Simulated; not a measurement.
Nb2PdSe4 at 2 levels of theory: results, times and hardware

The system is a crystal of composition Nb2PdSe4. A run at the r²SCAN level (7 atoms, 10×10×6 k mesh) took 87 s, on 1 thread of an Intel Xeon 6975P-C (Granite Rapids). Every run below took under five minutes.

Cell: 7 atoms, space group C2/m, edges of 7.098, 7.098 and 6.490 Å, angles of 115°, 115° and 28.8°, 20.24 Å³ per atom. Single points with forces and stress, computed with an electronic-structure code. Settings: a 10×10×6 k mesh; no spin polarisation. Hardware for each run: 1 thread of an Intel Xeon 6975P-C (Granite Rapids).

Method  Basis        Gap (eV)  Pressure (GPa)  Largest force (eV/Å)  Wall time  Notes
PBE     PAW, 420 eV  none      0.0             0.010                 2.9 min    also bands on a path, DOS, Bader charges, populations and fields on a grid
r²SCAN  PAW, 500 eV  none      −1.2            0.238                 87 s

No cost ratio is given, since the runs differ in settings.

The r²SCAN run was launched with:
    dft run input.yaml --threads 1 --pin off --max-ram 2560MiB --backend cpu --events-out ev --progress --plain --runs-dir out

Times are wall-clock times, each measured once on a host shared with other jobs, which makes it rough. The times of the program are those of a development build of December 2026. The results hold for the settings shown, and need not be converged.
